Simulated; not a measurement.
# Timings for Si2H3ClF: HF and r²SCAN

Si2H3ClF has 7 atoms, and is taken here with a charge of +1 and with spin multiplicity 1. A run at the r²SCAN-D4/def2-SVP level (83 basis functions) took 1.3 s, on 2 threads of an Intel Xeon Platinum 8259CL (Cascade Lake). Every run below took under ten seconds.

Neighbour distances: Si–Cl 1.96 Å, Si–F 1.84 to 1.98 Å, Si–H 1.45 to 1.47 Å. Single points, computed with an electronic-structure code. Hardware for each run: 2 threads of an Intel Xeon Platinum 8259CL (Cascade Lake).
- r²SCAN-D4 (def2-SVP, 83 functions; no search from other starts): 1.3 s; energy −1140.03626 hartree, HOMO–LUMO gap 2.94 eV
- HF (STO-3G, 35 functions): 0.20 s; energy −1125.41148 hartree

No cost ratio is given, since the runs differ in settings.

The r²SCAN-D4/def2-SVP run was launched with `dft run input.yaml --threads 2 --pin off --max-ram 4350MiB --events-out events.jsonl --progress --plain --runs-dir runs`.

Times are wall-clock times, each measured once on a shared host, where other jobs can slow it. The program was a development build of December 2026, and later builds may differ in speed. Unless noted, its times include a search for a lower state from other starts. Results belong to these settings; their convergence is not shown here.
